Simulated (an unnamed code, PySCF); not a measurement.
# The cost of calculations on C3H7BO

C3H7BO (SMILES BC(=C)OC) has 12 atoms, and is taken here as neutral and with spin multiplicity 1. A run at the MP2/def2-TZVPP level (253 basis functions) took 14 s in the unnamed code, on 2 threads of an AMD EPYC (Zen 3).

Neighbour distances include: C–O 1.36 to 1.40 Å, C–C 1.36 Å, B–C 1.55 Å, C–H 1.09 to 1.10 Å. NMR calculations, computed with PySCF 2.14.0 (with in-house routines). Settings: pcSseg-2 (278 functions); density fitting.

| Method | Mean C shielding (ppm) | Mean H shielding (ppm) | HOMO–LUMO gap (eV) |
| --- | --- | --- | --- |
| B97-D | 52.9 | 26.26 | 2.89 |
| PBE | 49.0 | 25.90 | 2.76 |
| B3LYP | 48.3 | 26.23 | 4.41 |
| PBE0 | 53.8 | 26.03 | 4.81 |

Another geometry was used too. Neighbour distances include: C–O 1.36 to 1.41 Å, C–C 1.36 Å, B–C 1.55 Å, C–H 1.09 to 1.11 Å. Single points, computed with the unnamed code. Each run used 2 threads of an AMD EPYC (Zen 3).

| Method | Basis | Energy (hartree) | Correlation energy (hartree) | Wall time | Notes |
| --- | --- | --- | --- | --- | --- |
| MP2 | def2-TZVPP (253 functions) | −218.08985 | −0.83375 | 14 s | 5 frozen orbitals |
| CCSD(T) | def2-SVP (105 functions) | −217.75858 | −0.75136 | 18 s | 5 frozen orbitals |

No ratio is drawn from the two times, since the runs differ in settings.

Another geometry was used too. Neighbour distances include: C–O 1.38 to 1.40 Å, C–C 1.35 Å, B–C 1.55 Å, C–H 1.07 to 1.09 Å. Single point, run with the unnamed code. Settings: def2-SVP (105 functions); no search from other starts. r²SCAN-D4 took 3.3 s on 2 threads of an AMD EPYC (Zen 3). Result: energy −218.24301 hartree, HOMO–LUMO gap 3.07 eV.

The MP2/def2-TZVPP run was launched with `dft run input.yaml --threads 2 --pin off --max-ram 5220MiB --events-out events.jsonl --progress --plain --runs-dir runs`.

Times are wall-clock times, each measured once on a host shared with other jobs, which makes it rough. The unnamed code was a development build of December 2026, and later builds may differ in speed. Unless noted, its times include a search for a lower state from other starts. Results belong to these settings; their convergence is not shown here.
